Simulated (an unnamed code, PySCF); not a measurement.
Timings for CH5GeO: PBE, CCSD(T) and more

CH5GeO has 8 atoms, and is taken here with a charge of +1 and with spin multiplicity 1. A run at the CCSD(T)/cc-pVDZ level (80 basis functions) needed 20 s in the unnamed code, on 1 thread of an Arm Neoverse V2.

Neighbour distances include: Ge–O 1.79 Å, Ge–C 1.95 Å, Ge–H 1.56 Å, O–H 0.96 Å. Single points, run with the unnamed code. Settings: cc-pVDZ (80 functions). Each run used 1 thread of an Arm Neoverse V2.

Method   Energy (hartree)  Correlation energy (hartree)  HOMO–LUMO gap (eV)  Wall time  Notes
PBE      −2192.55268       –                             2.81                6.9 s
revPBE   −2192.81502       –                             2.84                6.9 s
r²SCAN   −2192.92888       –                             3.18                14 s
HF       −2190.68504       –                             11.30               3.3 s
B3LYP    −2193.05072       –                             4.48                8.1 s
PBE0     −2192.60960       –                             4.99                8.4 s
ωB97M-V  −2192.83065       –                             9.28                71 s
B2PLYP   −2192.47933       –                             –                   13 s       11 frozen orbitals
MP2      −2191.12742       −0.44238                      –                   3.9 s      11 frozen orbitals
RPA@PBE  −2191.37950       −0.74017                      –                   13 s       11 frozen orbitals
CCSD(T)  −2191.17494       −0.48990                      –                   20 s       11 frozen orbitals

With matching settings and hardware, B2PLYP took about 1.9 times as long as PBE, MP2 about 0.57 times and RPA@PBE about 1.8 times. A ratio under one can come from fewer iterations or a quieter host. No ratio to PBE is drawn for CCSD(T), since the runs differ in settings. MP2 gives 90 % of the correlation energy of CCSD(T).

The geometry is the same as above. Single points, run with PySCF 2.14.0. Hardware for each run: 1 thread of an Arm Neoverse V1.

Method     Basis                      Energy (hartree)  HOMO–LUMO gap (eV)  Notes
BLYP       def2-TZVP (140 functions)  −2193.11317       2.79
CAM-B3LYP  cc-pVDZ (80 functions)     −2193.06553       7.37
B2PLYP     cc-pVDZ (80 functions)     −2192.47933       –                   11 frozen orbitals

The CCSD(T)/cc-pVDZ run was launched with:
    dft run molecule.yaml --threads 1 --pin off --max-ram 2610MiB --events-out events.jsonl --progress --plain --runs-dir runs

Each time is the wall time of a single run on a shared host, where other jobs can slow it. The unnamed code was a development build of December 2026, and later builds may differ in speed. Unless noted, its times include a search for a lower state from other starts. The results hold for the settings shown, and need not be converged.
